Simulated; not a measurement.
# What PBE and r²SCAN cost for ZnBi2O4

The system is a crystal of composition ZnBi2O4. A run at the r²SCAN level (14 atoms, 6×6×6 k mesh) took 48 s, on 1 thread of an Intel Xeon Platinum 8259CL (Cascade Lake).

Cell: 14 atoms, space group Fd-3m, edges of 6.821 Å, angles of 60°, 16.03 Å³ per atom. Single points with forces and stress, run with an electronic-structure code. Settings: no spin polarisation. Hardware for each run: 1 thread of an Intel Xeon Platinum 8259CL (Cascade Lake).

| Method | Basis | k mesh | Gap (eV) | Pressure (GPa) | Largest force (eV/Å) | Wall time |
| --- | --- | --- | --- | --- | --- | --- |
| PBE | PAW, 420 eV | 4×4×4 | 0.40 | 0.0 | 0.001 | 12 s |
| r²SCAN | PAW, 500 eV | 6×6×6 | 0.77 | −3.8 | 0.064 | 48 s |

No ratio is drawn from the two times, since the runs differ in settings.

The r²SCAN run was launched with `dft run input.yaml --threads 1 --pin off --max-ram 2560MiB --backend cpu --events-out ev --progress --plain --runs-dir out`.

Each time is the wall time of a single run on a host shared with other jobs, which makes it rough. The times of the program are those of a development build of December 2026. Gaps are read on the k mesh, which can miss the band edges. The results hold for the settings shown, and need not be converged.
